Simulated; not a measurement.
# Timings for C4H3F3N2: r²SCAN, CCSD(T) and more

C4H3F3N2 (SMILES FC(F)(F)c1ncc[nH]1) has 12 atoms, and is taken here as neutral and with spin multiplicity 1. A run at the CCSD(T)/def2-SVP level (141 basis functions) finished in 69 s, on 4 threads of an Arm Neoverse N1. Every run below took under five minutes.

Neighbour distances include: C–F 1.34 to 1.36 Å, C–N 1.31 to 1.37 Å, C–C 1.38 to 1.49 Å, N–H 1.01 Å. Single points, run with an electronic-structure code. Hardware for each run: 4 threads of an Arm Neoverse N1.

| Method | Basis | Energy (hartree) | Correlation energy (hartree) | Wall time | Notes |
| --- | --- | --- | --- | --- | --- |
| MP2 | def2-TZVPP (321 functions) | −562.43161 | −1.76874 | 14 s | 9 frozen orbitals |
| CCSD(T) | def2-SVP (141 functions) | −561.45698 | −1.46301 | 69 s | 9 frozen orbitals |

No cost ratio is given, since the runs differ in settings.

Another geometry was used too. Neighbour distances include: C–F 1.34 to 1.35 Å, C–N 1.31 to 1.36 Å, C–C 1.37 to 1.49 Å, N–H 1.01 Å. Single point, computed with an electronic-structure code. Settings: def2-SVP (141 functions); no search from other starts. r²SCAN-D4 took 3.3 s on 4 threads of an Arm Neoverse N1. Result: energy −562.57907 hartree.

The CCSD(T)/def2-SVP run was launched with `dft run input.yaml --threads 4 --pin off --max-ram 7830MiB --events-out events.jsonl --progress --plain --runs-dir runs`.

Times are wall-clock times, each measured once on a host shared with other jobs, which makes it rough. The program was a development build of December 2026, and later builds may differ in speed. Unless noted, its times include a search for a lower state from other starts. Results belong to these settings; their convergence is not shown here.
